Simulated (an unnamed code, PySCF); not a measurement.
# C3H9BS at 6 levels of theory: results, times and hardware

C3H9BS (SMILES BSCCC) has 14 atoms, and is taken here as neutral and with spin multiplicity 1. An NMR calculation at the B3LYP/pcSseg-1 level (137 basis functions) needed 11 s in PySCF, on 1 thread of an Arm Neoverse V1.

Neighbour distances include: C–S 1.83 Å, B–S 1.76 Å, C–C 1.52 Å, C–H 1.10 Å. NMR calculations, run with PySCF 2.14.0 (with in-house routines). Settings: pcSseg-1 (137 functions); density fitting. Each run used 1 thread of an Arm Neoverse V1.

| Method | Mean C shielding (ppm) | Mean H shielding (ppm) | HOMO–LUMO gap (eV) | Wall time |
| --- | --- | --- | --- | --- |
| BP86 | 149.5 | 28.38 | 4.70 | 16 s |
| PBE | 149.7 | 28.30 | 4.66 | 17 s |
| B3LYP | 149.4 | 28.57 | 6.27 | 11 s |
| PBE0 | 156.0 | 28.43 | 6.70 | 10 s |
| mPW1PW91 | 155.1 | 28.49 | 6.73 | 11 s |

With matching settings and hardware, PBE0 took about 0.63 times as long as PBE. A ratio under one can come from fewer iterations or a quieter host.

Another geometry was used too. Neighbour distances include: C–S 1.84 Å, B–S 1.74 Å, C–C 1.52 Å, C–H 1.09 Å. Single point, run with the unnamed code. Settings: def2-SVP (119 functions); no search from other starts. r²SCAN-D4 result: energy −542.43643 hartree.

The r²SCAN-D4/def2-SVP run was launched with `dft run input.yaml --threads 2 --pin off --max-ram 4350MiB --events-out events.jsonl --progress --plain --runs-dir runs`.

Times are wall-clock times, each measured once on a host shared with other jobs, which makes it rough. The unnamed code was a development build of December 2026. Results belong to these settings; their convergence is not shown here.
